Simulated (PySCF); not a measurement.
# Timings for C3H6O4S: ωB97X and PBE0

C3H6O4S (SMILES CS(=O)(=O)CC(=O)O) has 14 atoms, and is taken here as neutral and with spin multiplicity 1. An NMR calculation at the PBE0/pcSseg-1 level (173 basis functions) finished in 28 s in PySCF, on 1 thread of an Intel Xeon Platinum 8375C (Ice Lake). Every run below took under a minute.

Neighbour distances include: S–O 1.43 Å, C–S 1.81 to 1.85 Å, C–O 1.20 to 1.33 Å, C–C 1.49 Å. NMR calculation, run with PySCF 2.14.0 (with in-house routines). Settings: pcSseg-1 (173 functions); density fitting. PBE0 took 28 s on 1 thread of an Intel Xeon Platinum 8375C (Ice Lake). Result: mean C shielding 92.7 ppm, mean H shielding 27.82 ppm, HOMO–LUMO gap 7.72 eV.

Another geometry was used too. Neighbour distances include: S–O 1.46 Å, C–S 1.78 to 1.81 Å, C–O 1.20 to 1.33 Å, C–C 1.51 Å. Single point, run with PySCF 2.14.0 (with in-house routines). Settings: ma-def2-SVP (178 functions); density fitting. ωB97X-D3(BJ) took 11 s on 1 thread of an Arm Neoverse V1. Result: energy −816.67652 hartree, HOMO–LUMO gap 12.27 eV, dipole 3.89 D.

Times are wall-clock times, each measured once on a shared host, where other jobs can slow it. The results hold for the settings shown, and need not be converged.
